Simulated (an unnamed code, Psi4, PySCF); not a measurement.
# How long does MP2 take for C6H14?

C6H14 (SMILES CCCC(C)C) has 20 atoms, and is taken here as neutral and with spin multiplicity 3, which need not be its ground state. A run at the MP2/6-31G* level (112 basis functions) finished in 25 s in Psi4, on 1 thread of an Intel Xeon 6975P-C (Granite Rapids).

Neighbour distances: C–C 1.52 to 1.53 Å, C–H 1.09 to 1.10 Å. Single points, computed with Psi4 1.11. Settings: unrestricted.

| Method | Basis | Energy (hartree) | Correlation energy (hartree) | Dipole (D) | Wall time | Hardware | Notes |
| --- | --- | --- | --- | --- | --- | --- | --- |
| PBE | 6-31G* (112 functions) | −236.38910 | – | 0.88 | 6.3 min | 1 thread, Intel Xeon Platinum 8259CL (Cascade Lake) | also forces |
| revPBE | 6-31G* (112 functions) | −236.65645 | – | 0.93 | 6.1 min | 1 thread, Intel Xeon Platinum 8259CL (Cascade Lake) | also forces |
| HF | 3-21G (82 functions) | −233.63220 | – | 2.22 | 13 s | 1 thread, Intel Xeon Platinum 8259CL (Cascade Lake) | also forces |
| B3LYP | 6-31G* (112 functions) | −236.72799 | – | 1.04 | 4.7 min | 1 thread, Intel Xeon Platinum 8259CL (Cascade Lake) |  |
| PBE0 | 6-31G* (112 functions) | −236.41794 | – | 1.18 | 4.9 min | 1 thread, Intel Xeon Platinum 8175M (Skylake) |  |
| TPSSh | 6-31G* (112 functions) | −236.74770 | – | 1.20 | 12 min | 1 thread, Intel Xeon Platinum 8259CL (Cascade Lake) | also forces |
| MP2 | 6-31G* (112 functions) | −235.73436 | −0.77540 | – | 25 s | 1 thread, Intel Xeon 6975P-C (Granite Rapids) | 6 frozen orbitals |

No ratio to PBE/6-31G* is drawn for the higher levels, because of different hardware or settings or possibly different loads on the hosts.

Another geometry was used too. Neighbour distances: C–C 1.53 to 1.54 Å, C–H 1.09 to 1.10 Å. Single points, run with PySCF 2.14.0. Settings: 6-31G* (112 functions); unrestricted. Each run used 1 thread of an Arm Neoverse V1.

| Method | Energy (hartree) | Dipole (D) | Notes |
| --- | --- | --- | --- |
| B3LYP | −236.72969 | 0.59 |  |
| B2PLYP | −236.37908 | – | 6 frozen orbitals |

Neighbour distances: C–C 1.52 to 1.53 Å, C–H 1.09 to 1.10 Å. Single point, computed with the unnamed code. Settings: def2-SVP (154 functions); unrestricted; no search from other starts; r²SCAN-D4 on 2 threads of an Intel Xeon Platinum 8259CL (Cascade Lake). Result: energy −236.42620 hartree.

The MP2/6-31G* run was launched with `python calc.py`.

Times are wall-clock times, each measured once on a shared host, where other jobs can slow it. The results hold for the settings shown, and need not be converged.
